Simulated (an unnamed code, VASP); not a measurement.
# Na2Hf2O5 at 2 levels of theory: results, times and hardware

The system is a crystal of composition Na2Hf2O5. A relaxation of cell and atoms at the r²SCAN+rVV10 level (9 atoms, 12×12×2 k mesh) finished in 84 s in the unnamed code, on 4 threads of an AMD EPYC 7R43 (Zen 3).

Starting cell: 9 atoms, space group P-3m1, edges of 3.265, 3.265 and 13.576 Å, angles of 90°, 90° and 120°, 13.93 Å³ per atom. Relaxation of cell and atoms, computed with the unnamed code. Further output: fields on a grid. Settings: plane waves to 500 eV with PAW; a 12×12×2 k mesh; no spin polarisation. r²SCAN+rVV10 took 84 s on 4 threads of an AMD EPYC 7R43 (Zen 3). Result: relaxed volume 13.25 Å³/atom, no gap.

The cell is the same as at the start above. Single point with forces and stress, run with VASP 6.6.1. Settings: plane waves to 600 eV with PAW (Hf_pv, Na_pv, O); a 9×9×2 k mesh; no spin polarisation; PBEsol. Result: no gap, pressure −1.5 GPa, largest force 0.191 eV/Å.

The r²SCAN+rVV10 run was launched with `dft run input.yaml --threads 4 --pin off --max-ram 4608MiB --backend cpu --events-out ev --progress --plain --runs-dir out`.

Times are wall-clock times, each measured once on a host shared with other jobs, which makes it rough. The unnamed code was a development build of December 2026, and later builds may differ in speed. Results belong to these settings; their convergence is not shown here.
